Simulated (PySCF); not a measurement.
# Timings for C2H4Al2Cl2: B97-2, PBE0 and more

C2H4Al2Cl2 (SMILES C#[C][AlH-]1[Cl+][AlH2-][Cl+]1) has 10 atoms, and is taken here as neutral and with spin multiplicity 1. An NMR calculation at the PBE0/pcSseg-2 level (300 basis functions) took 46 s in PySCF, on 1 thread of an Arm Neoverse V1.

Neighbour distances include: Al–Cl 2.31 to 2.32 Å, Al–C 1.90 Å, C–C 1.22 Å, Al–H 1.57 to 1.58 Å. NMR calculations, computed with PySCF 2.14.0 (with in-house routines). Settings: pcSseg-2 (300 functions); density fitting. Each one ran with 1 thread of an Arm Neoverse V1.

| Method | Mean C shielding (ppm) | Mean H shielding (ppm) | HOMO–LUMO gap (eV) | Wall time |
| --- | --- | --- | --- | --- |
| B97-2 | 84.8 | 27.53 | 6.92 | 48 s |
| PBE0 | 81.9 | 27.29 | 7.16 | 46 s |
| WP04 | 78.3 | 28.40 | 6.49 | 46 s |

Each time is the wall time of a single run on a shared host, where other jobs can slow it. The results hold for the settings shown, and need not be converged.
